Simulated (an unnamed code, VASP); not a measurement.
# What r²SCAN cost for Rh2CdS4

The system is a crystal of composition Rh2CdS4. A relaxation of cell and atoms at the r²SCAN+rVV10 level (7 atoms, 4×6×4 k mesh) took 64 s in the unnamed code, on 4 threads of an Arm Neoverse V1.

Starting cell: 7 atoms, space group P2/m, edges of 6.019, 3.534 and 6.450 Å, angles of 90°, 105.4° and 90°, 18.90 Å³ per atom. Relaxation of cell and atoms, run with the unnamed code. Settings: plane waves to 500 eV with PAW; a 4×6×4 k mesh; no spin polarisation. r²SCAN+rVV10 took 64 s on 4 threads of an Arm Neoverse V1. Result: relaxed volume 18.95 Å³/atom, no gap.

The cell is the same as at the start above. Single point with forces and stress, computed with VASP 6.6.1. Settings: plane waves to 520 eV with PAW (Cd, Rh_pv, S); a 4×6×4 k mesh; no spin polarisation; PBEsol. Result: no gap, pressure 0.1 GPa, largest force 0.042 eV/Å.

The r²SCAN+rVV10 run was launched with `dft run input.yaml --threads 4 --pin off --max-ram 4608MiB --backend cpu --events-out ev --progress --plain --runs-dir out`.

Times are wall-clock times, each measured once on a host shared with other jobs, which makes it rough. The times of the unnamed code are those of a development build of December 2026. The results hold for the settings shown, and need not be converged.
